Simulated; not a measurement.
# The cost of calculations on Ba3N2

The system is a crystal of composition Ba3N2. A run at the r²SCAN level (10 atoms, 6×6×6 k mesh) needed 56 s, on 1 thread of an Arm Neoverse V2.

Starting cell: 10 atoms, space group R-3c, edges of 6.970 Å, angles of 55.3°, 21.32 Å³ per atom. Relaxation of cell and atoms, run with an electronic-structure code. Settings: plane waves to 420 eV with PAW; a 2×2×2 k mesh; no spin polarisation. PBE took 17 s on 1 thread of an Arm Neoverse V2. Result: relaxed volume 26.84 Å³/atom, no gap.

Another cell: 10 atoms, space group R-3c, edges of 7.461 Å, angles of 56.5°, 27.00 Å³ per atom. Single point with forces and stress, run with an electronic-structure code. Settings: plane waves to 500 eV with PAW; a 6×6×6 k mesh; no spin polarisation. r²SCAN took 56 s on 1 thread of an Arm Neoverse V2. Result: gap 0.23 eV, pressure −0.7 GPa, largest force 0.049 eV/Å.

The r²SCAN run was launched with `dft run input.yaml --threads 1 --pin off --max-ram 2560MiB --backend cpu --events-out ev --progress --plain --runs-dir out`.

Each time is the wall time of a single run on a shared host, where other jobs can slow it. The times of the program are those of a development build of December 2026. Gaps are read on the k mesh, which can miss the band edges. The 2×2×2 mesh is coarse, and a denser one would cost more. Results belong to these settings; their convergence is not shown here.
